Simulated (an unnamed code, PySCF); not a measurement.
# The cost of calculations on CH11NSi3

CH11NSi3 (SMILES [SiH3]C[SiH2]N[SiH3]) has 16 atoms, and is taken here as neutral and with spin multiplicity 1. A run at the CCSD(T)/def2-SVP level (137 basis functions) finished in 55 s in the unnamed code, on 2 threads of an AMD EPYC (Zen 3).

Neighbour distances include: Si–N 1.74 to 1.75 Å, Si–C 1.88 Å, Si–H 1.49 to 1.50 Å, N–H 1.02 Å. Single points, computed with the unnamed code. Hardware for each run: 2 threads of an AMD EPYC (Zen 3).

| Method | Basis | Energy (hartree) | Correlation energy (hartree) | HOMO–LUMO gap (eV) | Dipole (D) | Wall time | Notes |
| --- | --- | --- | --- | --- | --- | --- | --- |
| PBE0 | def2-SVPD (200 functions) | −967.17254 | – | 7.30 | 1.35 | 22 s | also forces |
| MP2 | def2-TZVPP (342 functions) | −966.42667 | −0.77198 | – | – | 32 s | 17 frozen orbitals |
| CCSD(T) | def2-SVP (137 functions) | −965.94941 | −0.71923 | – | – | 55 s | 17 frozen orbitals |

No ratio to PBE0/def2-SVPD is drawn for MP2/def2-TZVPP or CCSD(T)/def2-SVP, since the runs differ in settings.

Another geometry was used too. Neighbour distances include: Si–N 1.73 Å, Si–C 1.89 to 1.90 Å, Si–H 1.46 to 1.47 Å, N–H 1.01 Å. NMR calculations, run with PySCF 2.14.0 (with in-house routines). Settings: pcSseg-1 (161 functions); density fitting. Hardware for each run: 1 thread of an Arm Neoverse V1.

| Method | Mean C shielding (ppm) | Mean H shielding (ppm) | HOMO–LUMO gap (eV) |
| --- | --- | --- | --- |
| OPBE | 197.2 | 28.34 | 5.68 |
| LC-ωPBE | 202.2 | 28.66 | 12.58 |

Another geometry was used too. Neighbour distances include: Si–N 1.73 Å, Si–C 1.89 Å, Si–H 1.46 to 1.47 Å, N–H 1.01 Å. Single point, computed with the unnamed code. Settings: def2-SVP (137 functions); no search from other starts. r²SCAN-D4 took 8.4 s on 2 threads of an AMD EPYC (Zen 3). Result: energy −967.50590 hartree.

The CCSD(T)/def2-SVP run was launched with `dft run input.yaml --threads 2 --pin off --max-ram 4350MiB --events-out events.jsonl --progress --plain --runs-dir runs`.

Each time is the wall time of a single run on a host shared with other jobs, which makes it rough. The times of the unnamed code are those of a development build of December 2026. Unless noted, its times include a search for a lower state from other starts. The results hold for the settings shown, and need not be converged.
